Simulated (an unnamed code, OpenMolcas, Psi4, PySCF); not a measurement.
# How long does CCSD(T) take for Si2H4ClF?

Si2H4ClF (SMILES F[SiH]([SiH3])Cl) has 8 atoms, and is taken here as neutral and with spin multiplicity 1. A run at the CCSD(T)/def2-SVP level (88 basis functions) finished in 15 s in the unnamed code, on 1 thread of an Arm Neoverse V1.

Neighbour distances: Si–Cl 2.05 Å, Si–Si 2.34 Å, Si–F 1.60 Å, Si–H 1.48 to 1.49 Å. Single points, run with the unnamed code. Settings: def2-SVP (88 functions). Each one ran with 1 thread of an Arm Neoverse V1.

| Method | Energy (hartree) | Correlation energy (hartree) | HOMO–LUMO gap (eV) | Wall time | Notes |
| --- | --- | --- | --- | --- | --- |
| PBE | −1140.52615 | – | 5.94 | 6.6 s |  |
| revPBE | −1140.87466 | – | 6.00 | 6.3 s |  |
| r²SCAN | −1140.99800 | – | 6.53 | 14 s |  |
| HF | −1138.82593 | – | 14.42 | 2.3 s |  |
| HSE06 | −1140.60330 | – | 7.28 | 9.3 s |  |
| PBE0 | −1140.62830 | – | 8.05 | 7.5 s |  |
| ωB97M-V | −1141.02171 | – | 12.00 | 88 s |  |
| B2PLYP | −1140.63924 | – | – | 12 s | 16 frozen orbitals |
| MP2 | −1139.33826 | −0.51233 | – | 2.9 s | 16 frozen orbitals |
| RPA@PBE | −1139.64866 | −0.86568 | – | 11 s | 16 frozen orbitals |
| CCSD(T) | −1139.39858 | −0.57265 | – | 15 s | 16 frozen orbitals |

At the same numerical settings on the same kind of machine, ωB97M-V took about 13 times as long as PBE, B2PLYP about 1.9 times and RPA@PBE about 1.6 times. No ratio to PBE is drawn for MP2 or CCSD(T), since the runs differ in settings. MP2 gives 89 % of the correlation energy of CCSD(T).

The geometry is the same as above. Single points, computed with Psi4 1.11. Settings: def2-SVP (88 functions).

| Method | Energy (hartree) | Correlation energy (hartree) | HOMO–LUMO gap (eV) | Dipole (D) | Hardware | Notes |
| --- | --- | --- | --- | --- | --- | --- |
| PBE | −1140.52615 | – | 5.94 | 1.38 | 1 thread, Intel Xeon Platinum 8488C (Sapphire Rapids) |  |
| r²SCAN | −1140.99786 | – | 6.53 | 1.52 | 1 thread, Intel Xeon Platinum 8488C (Sapphire Rapids) |  |
| HF | −1138.82593 | – | 14.42 | 1.89 | 1 thread, AMD EPYC 9R45 (Zen 5) |  |
| PBE0 | −1140.62830 | – | 8.05 | 1.59 | 1 thread, Intel Xeon Platinum 8488C (Sapphire Rapids) | also forces |
| DSD-PBEP86 | −1140.02665 | – | – | – | 1 thread, Intel Xeon 6975P-C (Granite Rapids) | 16 frozen orbitals; density fitting for correlation |
| MP2 | −1139.33826 | −0.51233 | – | – | 1 thread, AMD EPYC 9R45 (Zen 5) | 16 frozen orbitals |
| MP3 | −1139.37720 | −0.55128 | – | – | 1 thread, Intel Xeon 6975P-C (Granite Rapids) | 16 frozen orbitals |
| CCSD(T) | −1139.39858 | −0.57265 | – | – | 1 thread, AMD EPYC 9R45 (Zen 5) | 16 frozen orbitals |

MP2 gives 89 % of the correlation energy of CCSD(T).

The geometry is the same as above. Single points, computed with PySCF 2.14.0.

| Method | Basis | Energy (hartree) | Correlation energy (hartree) | HOMO–LUMO gap (eV) | Dipole (D) | Hardware | Notes |
| --- | --- | --- | --- | --- | --- | --- | --- |
| PBE | def2-SVP (88 functions) | −1140.52615 | – | 5.94 | 1.38 | 1 thread, Intel Xeon at 2.7 GHz |  |
| r²SCAN | def2-SVP (88 functions) | −1140.99799 | – | 6.53 | 1.52 | 1 thread, Intel Xeon at 2.7 GHz |  |
| HF | def2-SVP (88 functions) | −1138.82593 | – | 14.42 | 1.89 | 1 thread, Intel Xeon at 2.7 GHz | also forces |
| B3LYP | def2-SVP (88 functions) | −1141.17574 | – | 7.69 | 1.52 | 1 thread, Intel Xeon at 2.7 GHz |  |
| B2PLYP | def2-SVP (88 functions) | −1140.63924 | – | – | – | 1 thread, Intel Xeon at 2.7 GHz | 16 frozen orbitals |
| MP2 | 6-31++G** (112 functions) | −1139.73150 | −0.53101 | – | – | 1 thread, Intel Xeon at 2.5 GHz (Skylake/Cascade Lake) | density fitting with cc-pvtz-jkfit; Cartesian functions |
| CCSD(T) | def2-SVP (88 functions) | −1139.39858 | −0.57265 | – | – | 1 thread, Intel Xeon at 2.7 GHz | 16 frozen orbitals |

The geometry is the same as above. Single points, computed with OpenMolcas 26.06. Settings: def2-SVP (88 functions). Hardware for each run: 1 thread of an Intel Xeon Platinum 8259CL (Cascade Lake).

| Method | Energy (hartree) | Correlation energy (hartree) | HOMO–LUMO gap (eV) | Dipole (D) | Notes |
| --- | --- | --- | --- | --- | --- |
| PBE | −1140.52615 | – | 5.94 | 1.38 | also forces |
| r²SCAN | −1140.99800 | – | 6.53 | 1.52 | also forces |
| HF | −1138.82593 | – | 14.42 | 1.89 | also forces |
| PBE0 | −1140.62830 | – | 8.05 | 1.59 | also forces |
| B2PLYP | −1140.63924 | – | – | – | 16 frozen orbitals |
| MP2 | −1139.33826 | −0.51233 | – | – | 16 frozen orbitals |
| CCSD(T) | −1139.39858 | −0.57265 | – | – | 16 frozen orbitals |

MP2 gives 89 % of the correlation energy of CCSD(T).

The CCSD(T)/def2-SVP (unnamed code) run was launched with `dft run in.yaml --threads 1 --pin off --max-ram 3480MiB --events-out events.jsonl --progress --plain --runs-dir runs`.

Each time is the wall time of a single run on a host shared with other jobs, which makes it rough. The times of the unnamed code are those of a development build of December 2026. Unless noted, its times include a search for a lower state from other starts. Results belong to these settings; their convergence is not shown here.
